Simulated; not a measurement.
The cost of calculations on Si2NH7O4

Si2NH7O4 (SMILES O[SiH2]N[Si](O)(O)O) has 14 atoms, and is taken here as neutral and with spin multiplicity 1. A run at the CCSD(T)/def2-TZVPP level (337 basis functions) finished in 8.5 s, on one NVIDIA H100 GPU and 2 threads of an AMD EPYC 7R13 (Zen 3). Every run below took under ten seconds.

Neighbour distances include: Si–O 1.63 to 1.65 Å, Si–N 1.70 to 1.73 Å, Si–H 1.48 Å, O–H 0.96 Å. Single points, run with an electronic-structure code. Each run used one NVIDIA H100 GPU and 2 threads of an AMD EPYC 7R13 (Zen 3).

Method     Basis                       Energy (hartree)  Correlation energy (hartree)  HOMO–LUMO gap (eV)  Dipole (D)  Wall time  Notes
PBE-D4     def2-TZVPP (337 functions)  −938.63582        –                             5.78                2.53        2.0 s      also forces
r²SCAN-D4  def2-TZVPP (337 functions)  −939.09867        –                             6.73                2.56        2.2 s      also forces
B3LYP-D4   def2-TZVPP (337 functions)  −939.38241        –                             7.49                2.53        1.9 s      also forces
PBE0-D4    def2-TZVPP (337 functions)  −938.69885        –                             8.10                –           1.5 s
ωB97X-V    def2-TZVPP (337 functions)  −939.10858        –                             12.44               –           2.2 s
B2PLYP     def2-TZVPP (337 functions)  −938.85214        –                             –                   –           2.0 s      15 frozen orbitals
MP2        def2-QZVPP (635 functions)  −937.89357        −1.52050                      –                   –           3.3 s      15 frozen orbitals
CCSD(T)    def2-TZVPP (337 functions)  −937.82400        −1.48776                      –                   –           8.5 s      15 frozen orbitals

No ratio to PBE-D4/def2-TZVPP is drawn for the higher levels, because of different settings or a GPU on a shared host.

The CCSD(T)/def2-TZVPP run was launched with:
    dft run in.yaml --threads 2 --pin off --events-out ev --progress --plain --max-ram 22528MiB --backend cuda --devices 0, --max-vram 18GiB

Each time is the wall time of a single run on a shared host, where other jobs can slow it. Other jobs may have used the GPU too. The times of the program are those of a development build of December 2026. Unless noted, its times include a search for a lower state from other starts. The results hold for the settings shown, and need not be converged.
